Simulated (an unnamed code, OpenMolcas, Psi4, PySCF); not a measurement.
What CCSD(T) cost for SiHCl2F

SiHCl2F (SMILES F[SiH](Cl)Cl) has 5 atoms, and is taken here as neutral and with spin multiplicity 1. A run at the CCSD(T)/def2-SVPD level (109 basis functions) needed 11 s in the unnamed code, on 1 thread of an AMD EPYC 9R45 (Zen 5).

Neighbour distances: Si–Cl 2.02 Å, Si–F 1.58 Å, Si–H 1.47 Å. Single points, computed with the unnamed code. Settings: def2-SVPD (109 functions). Each one ran with 1 thread of an AMD EPYC 9R45 (Zen 5).

Method   Energy (hartree)  Correlation energy (hartree)  HOMO–LUMO gap (eV)  Wall time  Notes
BLYP     −1310.03355       –                             7.28                2.6 s
revPBE   −1309.78719       –                             7.41                2.6 s
r²SCAN   −1309.93585       –                             8.23                5.4 s
HF       −1307.67799       –                             15.30               1.3 s
B3LYP    −1310.10285       –                             9.15                3.3 s
PBE0     −1309.53994       –                             9.71                3.6 s
ωB97M-V  −1309.98073       –                             13.32               24 s
B2PLYP   −1309.57878       –                             –                   5.7 s      16 frozen orbitals
MP2      −1308.25720       −0.57921                      –                   1.6 s      16 frozen orbitals
RPA@PBE  −1308.54688       −0.90855                      –                   4.5 s      16 frozen orbitals
CCSD(T)  −1308.30516       −0.62716                      –                   11 s       16 frozen orbitals

On like hardware and at like settings, B2PLYP took about 2.2 times as long as BLYP, MP2 about 0.62 times and RPA@PBE about 1.7 times. A ratio under one can come from fewer iterations or a quieter host. No ratio to BLYP is drawn for CCSD(T), since the runs differ in settings. MP2 gives 92 % of the correlation energy of CCSD(T).

The geometry is the same as above. Single points, computed with Psi4 1.11. Settings: def2-SVPD (109 functions).

Method   Energy (hartree)  Correlation energy (hartree)  HOMO–LUMO gap (eV)  Dipole (D)  Hardware                                               Notes
revPBE   −1309.78719       –                             7.41                1.01        1 thread, AMD EPYC 9R45 (Zen 5)
r²SCAN   −1309.93566       –                             8.23                1.05        1 thread, AMD EPYC 9R45 (Zen 5)
HF       −1307.67799       –                             15.30               1.25        1 thread, Intel Xeon Platinum 8488C (Sapphire Rapids)  also forces
B3LYP    −1310.10285       –                             9.15                1.10        1 thread, AMD EPYC 9R45 (Zen 5)
B2PLYP   −1309.57884       –                             –                   –           1 thread, AMD EPYC 7R43 (Zen 3)                        16 frozen orbitals; density fitting for correlation
MP2      −1308.25720       −0.57921                      –                   –           1 thread, Intel Xeon Platinum 8488C (Sapphire Rapids)  16 frozen orbitals
MP3      −1308.28524       −0.60725                      –                   –           1 thread, AMD EPYC 7R43 (Zen 3)                        16 frozen orbitals
CCSD(T)  −1308.30516       −0.62716                      –                   –           1 thread, Intel Xeon 6975P-C (Granite Rapids)          16 frozen orbitals

MP2 gives 92 % of the correlation energy of CCSD(T).

The geometry is the same as above. Single points, run with PySCF 2.14.0. Settings: def2-SVPD (109 functions). Each run used 1 thread of an Arm Neoverse V2.

Method   Energy (hartree)  Correlation energy (hartree)  HOMO–LUMO gap (eV)  Dipole (D)  Notes
PBE      −1309.43476       –                             7.37                1.02
r²SCAN   −1309.93583       –                             8.23                1.05
B3LYP    −1310.10285       –                             9.15                1.10
B2PLYP   −1309.57878       –                             –                   –           16 frozen orbitals
CCSD(T)  −1308.30516       −0.62716                      –                   –           16 frozen orbitals

The geometry is the same as above. Single points, run with OpenMolcas 26.06. Settings: def2-SVPD (109 functions). Hardware for each run: 1 thread of an AMD EPYC 7R43 (Zen 3).

Method   Energy (hartree)  Correlation energy (hartree)  HOMO–LUMO gap (eV)  Dipole (D)  Notes
PBE      −1309.43476       –                             7.37                1.02        also forces
r²SCAN   −1309.93582       –                             8.23                1.05        also forces
HF       −1307.67799       –                             15.30               1.25        also forces
B3LYP    −1310.10285       –                             9.15                1.10        also forces
B2PLYP   −1309.57878       –                             –                   –           16 frozen orbitals
MP2      −1308.25720       −0.57921                      –                   –           16 frozen orbitals
CCSD(T)  −1308.30516       −0.62716                      –                   –           16 frozen orbitals; Cholesky decomposition

The CCSD(T) (unnamed code) run was launched with:
    dft run job.yaml --threads 1 --pin off --max-ram 3480MiB --events-out events.jsonl --progress --plain --runs-dir runs

Each time is the wall time of a single run on a host shared with other jobs, which makes it rough. The unnamed code was a development build of December 2026, and later builds may differ in speed. Unless noted, its times include a search for a lower state from other starts. Results belong to these settings; their convergence is not shown here.
